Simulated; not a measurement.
# How long does r²SCAN take for LiAsF6?

The system is a crystal of composition LiAsF6. A relaxation of cell and atoms at the r²SCAN+rVV10 level (8 atoms, 6×6×6 k mesh) finished in 61 s, on 4 threads of an Arm Neoverse V1. Every run below took under five minutes.

Starting cell: 8 atoms, space group R-3m, edges of 5.670 Å, angles of 110.6°, 16.80 Å³ per atom. Relaxation of cell and atoms, computed with an electronic-structure code. Settings: plane waves to 500 eV with PAW; a 6×6×6 k mesh; no spin polarisation. r²SCAN+rVV10 took 61 s on 4 threads of an Arm Neoverse V1. Result: relaxed volume 13.56 Å³/atom, gap 6.52 eV.

Starting cell: 8 atoms, space group P1, edges of 5.628, 5.676 and 5.696 Å, angles of 110°, 111.9° and 109.8°, 16.75 Å³ per atom. Relaxation of cell and atoms, computed with an electronic-structure code. Settings: plane waves to 420 eV with PAW; a 4×4×4 k mesh; no spin polarisation. PBEsol took 2.1 min on 4 threads of an Arm Neoverse V1. Result: relaxed volume 13.09 Å³/atom, gap 5.50 eV.

The r²SCAN+rVV10 run was launched with `dft run input.yaml --threads 4 --pin off --max-ram 4608MiB --backend cpu --events-out ev --progress --plain --runs-dir out`.

Each time is the wall time of a single run on a host shared with other jobs, which makes it rough. The program was a development build of December 2026, and later builds may differ in speed. Gaps are read on the k mesh, which can miss the band edges. Results belong to these settings; their convergence is not shown here.
